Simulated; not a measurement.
# The cost of calculations on CCl2GaN

CCl2GaN has 5 atoms, and is taken here with a charge of −1 and with spin multiplicity 2. A run at the CCSD(T)/def2-SVP level (96 basis functions) needed 45 s, on 1 thread of an Arm Neoverse V2. Every run below took under a minute.

Neighbour distances: Ga–Cl 2.25 Å, Ga–C 2.02 Å, C–N 1.17 Å. Single points, computed with an electronic-structure code. Settings: def2-SVP (96 functions); unrestricted. Each run used 1 thread of an Arm Neoverse V2.

| Method | Energy (hartree) | Correlation energy (hartree) | Wall time | Notes |
| --- | --- | --- | --- | --- |
| PBE | −2936.88960 | – | 4.2 s |  |
| SVWN5 | −2930.89817 | – | 1.9 s |  |
| r²SCAN | −2937.56036 | – | 11 s |  |
| HF | −2934.13332 | – | 6.0 s |  |
| B3LYP | −2937.74379 | – | 6.9 s |  |
| PBE0-D4 | −2937.01381 | – | 6.9 s |  |
| ωB97M-V | −2937.50858 | – | 29 s |  |
| B2PLYP | −2936.91949 | – | 9.9 s | 21 frozen orbitals |
| MP2 | −2934.86564 | −0.73232 | 6.3 s | 21 frozen orbitals |
| RPA@PBE | −2935.18176 | −1.10676 | 7.8 s | 21 frozen orbitals |
| CCSD(T) | −2934.90761 | −0.77429 | 45 s | 21 frozen orbitals |

No ratio to PBE is drawn for the higher levels, because of different settings or searches for a lower state. MP2 gives 95 % of the correlation energy of CCSD(T).

The CCSD(T) run was launched with `dft run run.yaml --threads 1 --pin off --max-ram 3480MiB --events-out events.jsonl --progress --plain --runs-dir runs`.

Times are wall-clock times, each measured once on a host shared with other jobs, which makes it rough. The program was a development build of December 2026, and later builds may differ in speed. Unless noted, its times include a search for a lower state from other starts. Results belong to these settings; their convergence is not shown here.
